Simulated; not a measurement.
# What r²SCAN and CCSD(T) cost for C4H7

C4H7 (SMILES [CH2+]C1CC1) has 11 atoms, and is taken here with a charge of +1 and with spin multiplicity 1. A run at the CCSD(T)/def2-SVP level (91 basis functions) needed 13 s, on 2 threads of an AMD EPYC (Zen 3). Every run below took under a minute.

Neighbour distances: C–C 1.36 to 1.65 Å, C–H 1.09 to 1.10 Å. Single points, computed with an electronic-structure code. Hardware for each run: 2 threads of an AMD EPYC (Zen 3).

| Method | Basis | Energy (hartree) | Correlation energy (hartree) | Wall time | Notes |
| --- | --- | --- | --- | --- | --- |
| MP2 | def2-TZVPP (222 functions) | −155.92632 | −0.64279 | 10 s | 4 frozen orbitals |
| CCSD(T) | def2-SVP (91 functions) | −155.70949 | −0.59873 | 13 s | 4 frozen orbitals |

No ratio is drawn from the two times, since the runs differ in settings.

Another geometry was used too. Neighbour distances: C–C 1.35 to 1.61 Å, C–H 1.08 Å. Single point, run with an electronic-structure code. Settings: def2-SVP (91 functions); no search from other starts. r²SCAN-D4 took 3.9 s on 2 threads of an AMD EPYC (Zen 3). Result: energy −156.06995 hartree.

The CCSD(T)/def2-SVP run was launched with `dft run input.yaml --threads 2 --pin off --max-ram 4350MiB --events-out events.jsonl --progress --plain --runs-dir runs`.

Each time is the wall time of a single run on a shared host, where other jobs can slow it. The program was a development build of December 2026, and later builds may differ in speed. Unless noted, its times include a search for a lower state from other starts. The results hold for the settings shown, and need not be converged.
